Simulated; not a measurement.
# The cost of calculations on GaPNH7

GaPNH7 has 10 atoms, and is taken here as neutral and with spin multiplicity 1. A run at the CCSD(T)/def2-TZVPP level (219 basis functions) took 84 s, on 4 threads of an Arm Neoverse V1. Every run below took under five minutes.

Neighbour distances include: Ga–P 2.49 Å, Ga–N 1.98 Å, Ga–H 1.57 Å, P–H 1.41 to 1.60 Å. The geometry comes from a search for a transition state. Single points, computed with an electronic-structure code. Each one ran with 4 threads of an Arm Neoverse V1.

| Method | Basis | Energy (hartree) | Correlation energy (hartree) | HOMO–LUMO gap (eV) | Wall time | Notes |
| --- | --- | --- | --- | --- | --- | --- |
| LDA | def2-TZVPP (219 functions) | −2320.38018 | – | – | 1.1 s |  |
| PBE-D4 | def2-TZVPP (219 functions) | −2324.65120 | – | – | 1.8 s |  |
| B97M-V | def2-TZVPP (219 functions) | −2324.70620 | – | – | 8.5 s |  |
| r²SCAN-D4 | def2-TZVPP (219 functions) | −2325.10444 | – | – | 3.9 s |  |
| HF | STO-3G (39 functions) | −2295.54645 | – | – | 0.15 s |  |
| B3LYP-D4 | def2-TZVPP (219 functions) | −2325.26109 | – | – | 2.4 s |  |
| PBE0-D4 | def2-TZVPP (219 functions) | −2324.72476 | – | 6.85 | 4.7 s |  |
| ωB97M-V | def2-TZVPP (219 functions) | −2324.99539 | – | – | 8.0 s |  |
| PBE-QIDH | def2-TZVPP (219 functions) | −2324.28737 | – | – | 4.9 s | 15 frozen orbitals |
| MP2 | def2-QZVPP (426 functions) | −2323.47831 | −0.93134 | – | 23 s | 15 frozen orbitals |
| RPA@PBE | def2-TZVPP (219 functions) | −2323.53244 | −1.10075 | – | 4.2 s | 15 frozen orbitals |
| CCSD(T) | def2-TZVPP (219 functions) | −2323.21139 | −0.71765 | – | 84 s | 15 frozen orbitals |

On like hardware and at like settings, PBE-QIDH/def2-TZVPP took about 2.8 times as long as PBE-D4/def2-TZVPP, RPA@PBE/def2-TZVPP about 2.4 times and CCSD(T)/def2-TZVPP about 48 times. No ratio to PBE-D4/def2-TZVPP is drawn for MP2/def2-QZVPP, since the runs differ in settings.

The CCSD(T)/def2-TZVPP run was launched with `dft run in.yaml --threads 4 --pin off --events-out ev --progress --plain --max-ram 9574MiB`.

Each time is the wall time of a single run on a shared host, where other jobs can slow it. The program was a development build of December 2026, and later builds may differ in speed. Unless noted, its times include a search for a lower state from other starts. The results hold for the settings shown, and need not be converged.
